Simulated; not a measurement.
# The cost of calculations on BPN2H8

BPN2H8 has 12 atoms, and is taken here as neutral and with spin multiplicity 1. A geometry optimisation at the PBE0/6-31G* level (80 basis functions) needed 89 s, on 1 thread of an Arm Neoverse V1. Every run below took under five minutes.

Neighbour distances at the start: B–N 1.41 Å, P–H 1.42 to 1.43 Å, N–H 1.01 Å, B–H 1.20 Å. No bond of normal length joins BN2H5 and PH3, which come within 1.87 Å. Geometry optimisation, computed with an electronic-structure code. Settings: 6-31G* (80 functions). PBE0 took 89 s on 1 thread of an Arm Neoverse V1. Result: energy −480.25043 hartree, dipole 0.86 D.

Neighbour distances at the start: B–N 1.41 to 1.49 Å, P–H 1.43 to 1.44 Å, N–H 1.02 Å, B–H 1.21 Å. No bond of normal length joins BN2H5 and PH3, which come within 2.27 Å. Geometry optimisation, run with an electronic-structure code. Settings: 6-31G* (80 functions). PBE-D4 took 30 s on 2 threads of an Arm Neoverse V1. Result: energy −480.20449 hartree, dipole 0.80 D.

The PBE0 run was launched with `dft run input.yaml --threads 1 --pin off --max-ram 2048MiB --backend cpu --events-out ev --progress --plain --runs-dir out`.

Each time is the wall time of a single run on a host shared with other jobs, which makes it rough. The program was a development build of December 2026, and later builds may differ in speed. Unless noted, its times include a search for a lower state from other starts. The results hold for the settings shown, and need not be converged.
